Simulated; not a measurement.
# GeSi2NH: results and run times by method

GeSi2NH (SMILES [Si]1[N]2[SiH]=[Ge]12) has 5 atoms, and is taken here as neutral and with spin multiplicity 1. A run at the CCSD(T)/def2-TZVP level (159 basis functions) took 22 s, on 2 threads of an Intel Xeon Platinum 8375C (Ice Lake).

Neighbour distances: Ge–Si 2.51 to 2.52 Å, Ge–N 1.98 Å, Si–N 1.67 to 1.82 Å, Si–H 1.54 Å. Single points, computed with an electronic-structure code. Hardware for each run: 2 threads of an Intel Xeon Platinum 8375C (Ice Lake).

| Method | Basis | Energy (hartree) | Correlation energy (hartree) | HOMO–LUMO gap (eV) | Dipole (D) | Wall time | Notes |
| --- | --- | --- | --- | --- | --- | --- | --- |
| PBE0 | def2-TZVPD (186 functions) | −2710.78036 | – | 3.15 | 2.30 | 5.1 s | also forces |
| CCSD(T) | def2-TZVP (159 functions) | −2708.94394 | −0.69456 | – | – | 22 s | 20 frozen orbitals |

No ratio is drawn from the two times, since the runs differ in settings.

Another geometry was used too. Neighbour distances: Ge–Si 2.43 to 2.62 Å, Ge–N 1.90 Å, Si–N 1.70 to 1.74 Å, Si–H 1.53 Å. Single point, run with an electronic-structure code. Settings: def2-SVP (87 functions); no search from other starts. r²SCAN-D4 took 1.2 s on 2 threads of an Intel Xeon Platinum 8375C (Ice Lake). Result: energy −2710.72652 hartree, HOMO–LUMO gap 1.72 eV.

The CCSD(T)/def2-TZVP run was launched with `dft run input.yaml --threads 2 --pin off --max-ram 4350MiB --events-out events.jsonl --progress --plain --runs-dir runs`.

Each time is the wall time of a single run on a shared host, where other jobs can slow it. The program was a development build of December 2026, and later builds may differ in speed. Unless noted, its times include a search for a lower state from other starts. The results hold for the settings shown, and need not be converged.
